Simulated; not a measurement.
# What r²SCAN and CCSD(T) cost for C5H7

C5H7 (SMILES [CH2-]C#CCC) has 12 atoms, and is taken here with a charge of −1 and with spin multiplicity 1. A run at the CCSD(T)/def2-SVPD level (156 basis functions) finished in 29 s, on 4 threads of an Arm Neoverse V1.

Neighbour distances: C–C 1.28 to 1.53 Å, C–H 1.10 to 1.12 Å. Single points, run with an electronic-structure code. Hardware for each run: 4 threads of an Arm Neoverse V1.

| Method | Basis | Energy (hartree) | Correlation energy (hartree) | Wall time | Notes |
| --- | --- | --- | --- | --- | --- |
| MP2 | def2-TZVPPD (304 functions) | −194.21665 | −0.84647 | 7.8 s | 5 frozen orbitals |
| CCSD(T) | def2-SVPD (156 functions) | −193.96666 | −0.80541 | 29 s | 5 frozen orbitals |

No ratio is drawn from the two times, since the runs differ in settings.

Another geometry was used too. Neighbour distances: C–C 1.25 to 1.54 Å, C–H 1.09 to 1.11 Å. Single point, computed with an electronic-structure code. Settings: def2-SVPD (156 functions); no search from other starts. r²SCAN-D4 took 1.9 s on 4 threads of an Arm Neoverse V1. Result: energy −194.39561 hartree.

The CCSD(T)/def2-SVPD run was launched with `dft run input.yaml --threads 4 --pin off --max-ram 7830MiB --events-out events.jsonl --progress --plain --runs-dir runs`.

Times are wall-clock times, each measured once on a shared host, where other jobs can slow it. The times of the program are those of a development build of December 2026. Unless noted, its times include a search for a lower state from other starts. Results belong to these settings; their convergence is not shown here.
